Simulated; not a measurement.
# GaBH2OCl: results and run times by method

GaBH2OCl has 6 atoms, and is taken here with a charge of +1 and with spin multiplicity 1. A run at the r²SCAN-D4/def2-SVP level (88 basis functions) needed 1.5 s, on 2 threads of an Intel Xeon Platinum 8488C (Sapphire Rapids). Every run below took under ten seconds.

Neighbour distances: Ga–Cl 2.52 Å, B–O 1.19 Å, Cl–H 1.28 Å, B–H 1.14 Å. No bond of normal length joins BHO and GaHCl, which come within 2.35 Å. Single points, run with an electronic-structure code. Each run used 2 threads of an Intel Xeon Platinum 8488C (Sapphire Rapids).

| Method | Basis | Energy (hartree) | HOMO–LUMO gap (eV) | Wall time | Notes |
| --- | --- | --- | --- | --- | --- |
| r²SCAN-D4 | def2-SVP (88 functions) | −2485.57370 | 5.78 | 1.5 s | no search from other starts |
| HF | STO-3G (39 functions) | −2454.65244 | – | 0.99 s |  |

No cost ratio is given, since the runs differ in settings.

The r²SCAN-D4/def2-SVP run was launched with `dft run input.yaml --threads 2 --pin off --max-ram 4350MiB --events-out events.jsonl --progress --plain --runs-dir runs`.

Each time is the wall time of a single run on a host shared with other jobs, which makes it rough. The times of the program are those of a development build of December 2026. Unless noted, its times include a search for a lower state from other starts. The results hold for the settings shown, and need not be converged.
